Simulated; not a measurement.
# CH4BFGe: results and run times by method

CH4BFGe (SMILES F[B]1[CH2][GeH2]1) has 8 atoms, and is taken here as neutral and with spin multiplicity 1. A run at the CCSD(T)/def2-TZVPP level (197 basis functions) needed 2.1 min, on 2 threads of an Arm Neoverse V2. Every run below took under five minutes.

Neighbour distances include: Ge–C 2.15 Å, B–Ge 1.99 Å, B–F 1.31 Å, B–C 1.49 Å. Single points, run with an electronic-structure code. Each one ran with 2 threads of an Arm Neoverse V2.

| Method | Basis | Energy (hartree) | Correlation energy (hartree) | HOMO–LUMO gap (eV) | Dipole (D) | Wall time | Notes |
| --- | --- | --- | --- | --- | --- | --- | --- |
| LDA | def2-TZVPP (197 functions) | −2237.81585 | – | 3.67 | – | 1.6 s |  |
| revPBE-D4 | def2-TZVPP (197 functions) | −2242.07294 | – | 3.76 | – | 2.7 s |  |
| B97M-V | def2-TZVPP (197 functions) | −2241.86183 | – | 4.21 | – | 13 s |  |
| r²SCAN-D4 | def2-TZVPP (197 functions) | −2242.17960 | – | 4.16 | 1.23 | 7.0 s | also forces |
| HSE06-D4 | def2-TZVPP (197 functions) | −2241.82247 | – | 4.85 | – | 4.3 s |  |
| PBE0-D4 | def2-TZVPP (197 functions) | −2241.83048 | – | 5.63 | – | 3.9 s |  |
| r²SCAN0-D4 | def2-TZVPP (197 functions) | −2242.14031 | – | 5.88 | – | 7.0 s |  |
| PBE-QIDH | def2-TZVPP (197 functions) | −2241.47353 | – | – | – | 7.5 s | 12 frozen orbitals |
| MP2 | def2-QZVPP (380 functions) | −2240.86419 | −1.07807 | – | – | 27 s | 12 frozen orbitals |
| RPA@PBE | def2-TZVPP (197 functions) | −2240.90554 | −1.22911 | – | – | 6.5 s | 12 frozen orbitals |
| CCSD(T) | def2-TZVPP (197 functions) | −2240.56245 | −0.82552 | – | – | 2.1 min | 12 frozen orbitals |

On like hardware and at like settings, PBE-QIDH/def2-TZVPP took about 4.9 times as long as LDA/def2-TZVPP, RPA@PBE/def2-TZVPP about 4.2 times and CCSD(T)/def2-TZVPP about 83 times. No ratio to LDA/def2-TZVPP is drawn for r²SCAN-D4/def2-TZVPP or MP2/def2-QZVPP, since the runs differ in settings.

The CCSD(T)/def2-TZVPP run was launched with `dft run in.yaml --threads 2 --pin off --events-out ev --progress --plain --max-ram 4352MiB`.

Times are wall-clock times, each measured once on a shared host, where other jobs can slow it. The program was a development build of December 2026, and later builds may differ in speed. Unless noted, its times include a search for a lower state from other starts. The results hold for the settings shown, and need not be converged.
